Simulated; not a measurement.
# Si2H2OF2: results and run times by method

Si2H2OF2 (SMILES O=[Si](F)[SiH2]F) has 7 atoms, and is taken here as neutral and with spin multiplicity 1. A run at the r²SCAN-D4/def2-SVP level (88 basis functions) took 2.2 s, on 1 thread of an AMD EPYC 7R43 (Zen 3).

Neighbour distances: Si–Si 2.28 Å, Si–F 1.61 Å, Si–O 1.50 Å, Si–H 1.46 Å. Single points, computed with an electronic-structure code. Each run used 1 thread of an AMD EPYC 7R43 (Zen 3).

| Method | Basis | Energy (hartree) | HOMO–LUMO gap (eV) | Wall time | Notes |
| --- | --- | --- | --- | --- | --- |
| r²SCAN-D4 | def2-SVP (88 functions) | −854.62390 | 4.55 | 2.2 s | no search from other starts |
| HF | STO-3G (35 functions) | −842.25590 | – | 0.28 s |  |

No cost ratio is given, since the runs differ in settings.

The r²SCAN-D4/def2-SVP run was launched with `dft run input.yaml --threads 1 --pin off --max-ram 2610MiB --events-out events.jsonl --progress --plain --runs-dir runs`.

Times are wall-clock times, each measured once on a host shared with other jobs, which makes it rough. The program was a development build of December 2026, and later builds may differ in speed. Unless noted, its times include a search for a lower state from other starts. Results belong to these settings; their convergence is not shown here.
